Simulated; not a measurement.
Timings for Cu2In2Se4: PBE, PBE0 and more

Cu2In2Se4 has 8 atoms, and is taken here with a charge of −1 and with spin multiplicity 2. A run at the PBE0-D4/def2-SVP level (242 basis functions) took 15 s, on 4 threads of an AMD EPYC 9R45 (Zen 5). Every run below took under a minute.

Neighbour distances include: In–Se 2.92 to 3.12 Å, Cu–In 2.99 to 3.03 Å, Se–Se 2.41 Å, Cu–Se 2.30 to 2.32 Å. Single points, run with an electronic-structure code. Settings: def2-SVP (242 functions); unrestricted; no search from other starts; core potential. Each run used 4 threads of an AMD EPYC 9R45 (Zen 5).

Method   Energy (hartree)  Wall time  Notes
LDA      −13246.50931      6.0 s      started from an earlier run
PBE-D4   −13264.40690      7.5 s      started from an earlier run
PBE0-D4  −13264.68452      15 s

No ratio to PBE-D4 is drawn for PBE0-D4, since the runs differ in settings. The highest filled level lies above zero in at least one run, where the extra charge is then held only by the finite basis.

The PBE0-D4 run was launched with:
    dft run in.yaml --threads 4 --pin off --events-out ev --progress --plain --max-ram 6963MiB

Times are wall-clock times, each measured once on a host shared with other jobs, which makes it rough. The program was a development build of December 2026, and later builds may differ in speed. Results belong to these settings; their convergence is not shown here.
